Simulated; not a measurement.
# Cs2FeZnC6N6: results and run times by method

The system is a crystal of composition Cs2FeZnC6N6. A run at the r²SCAN level (16 atoms, 5×5×5 k mesh) needed 1.8 min, on 1 thread of an Intel Xeon Platinum 8488C (Sapphire Rapids). Every run below took under five minutes.

Cell: 16 atoms, space group Fm-3m, edges of 7.391 Å, angles of 60°, 17.84 Å³ per atom. Single points with forces, stress, populations, fields on a grid and field gradients, computed with an electronic-structure code. Settings: a 5×5×5 k mesh; spin-polarised. Each run used 1 thread of an Intel Xeon Platinum 8488C (Sapphire Rapids).

| Method | Basis | Gap (eV) | Pressure (GPa) | Largest force (eV/Å) | Wall time |
| --- | --- | --- | --- | --- | --- |
| PBE | PAW, 420 eV | 4.15 | −0.5 | 0.375 | 48 s |
| r²SCAN | PAW, 500 eV | 4.63 | −2.8 | 1.268 | 1.8 min |

No ratio is drawn from the two times, since the runs differ in settings.

The r²SCAN run was launched with `dft run input.yaml --threads 1 --pin off --max-ram 2560MiB --backend cpu --events-out ev --progress --plain --runs-dir out`.

Each time is the wall time of a single run on a shared host, where other jobs can slow it. The program was a development build of December 2026, and later builds may differ in speed. With spin, its times can include a search for a lower state. Gaps are read on the k mesh, which can miss the band edges. Some runs may not have reached the lowest state. The results hold for the settings shown, and need not be converged.
